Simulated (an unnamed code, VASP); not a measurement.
# How long does r²SCAN take for LiVNiO4?

The system is a crystal of composition LiVNiO4. A run at the r²SCAN level (14 atoms, 6×6×6 k mesh) finished in 48 min in VASP, with 1 MPI rank on an Intel Xeon (Emerald Rapids).

Cell: 14 atoms, space group Imma, edges of 5.791, 5.644 and 5.950 Å, angles of 61.7°, 60.9° and 90°, 10.19 Å³ per atom. Single point with forces and stress, run with VASP 6.6.1. Settings: plane waves to 830 eV with PAW (Li_sv, Ni, O, V_sv); a 6×6×6 k mesh; no spin polarisation. r²SCAN took 48 min with 1 MPI rank on an Intel Xeon (Emerald Rapids). Result: no gap, pressure −3.0 GPa, largest force 1.125 eV/Å.

The forces show that the atoms are well away from equilibrium. The time of r²SCAN includes a first step with PBE, which took 15 min.

Another cell: 14 atoms, space group Imma, edges of 5.817, 5.658 and 5.970 Å, angles of 61.7°, 60.8° and 90°, 10.30 Å³ per atom. Single point with forces, stress, bands on a path, DOS, Bader charges, populations and fields on a grid, computed with the unnamed code. Settings: plane waves to 420 eV with PAW; a 4×4×4 k mesh; spin-polarised; symmetry off; started from an earlier run; PBE+U (U = 5.8 eV on Ni). Result: gap 2.17 eV, pressure −7.0 GPa, largest force 2.821 eV/Å.

The forces show that the atoms are well away from equilibrium.

Each step of the r²SCAN run was launched with `mpirun -np 1 vasp_std > vasp.out`.

Times are wall-clock times, each measured once on a shared host, where other jobs can slow it. The unnamed code was a development build of December 2026. Gaps are read on the k mesh, which can miss the band edges. The results hold for the settings shown, and need not be converged.
